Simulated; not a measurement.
# How long does PBE0 take for Ru5?

Ru5 has 5 atoms, and is taken here as neutral and with spin multiplicity 3, which need not be its ground state. A run at the PBE0-D4/def2-TZVP level (200 basis functions) took 2.8 min, on 4 threads of an Arm Neoverse N1.

Neighbour distances: Ru–Ru 2.27 to 3.21 Å. Single points, run with an electronic-structure code. Settings: def2-TZVP (200 functions); unrestricted; no search from other starts; core potential. Each one ran with 4 threads of an Arm Neoverse N1.

| Method | Energy (hartree) | Wall time | Notes |
| --- | --- | --- | --- |
| PBE-D4 | −474.72343 | 60 s | started from an earlier run |
| r²SCAN-D4 | −474.71135 | 2.4 min | started from an earlier run |
| PBE0-D4 | −474.35917 | 2.8 min |  |

No ratio to PBE-D4 is drawn for r²SCAN-D4 or PBE0-D4, because of different settings or a start from an earlier run. ⟨S²⟩ of the unrestricted determinant reaches 3.69, against 2.00 for a pure spin state.

The PBE0-D4 run was launched with `dft run in.yaml --threads 4 --pin off --events-out ev --progress --plain --max-ram 4787MiB`.

Times are wall-clock times, each measured once on a host shared with other jobs, which makes it rough. The program was a development build of December 2026, and later builds may differ in speed. Results belong to these settings; their convergence is not shown here.
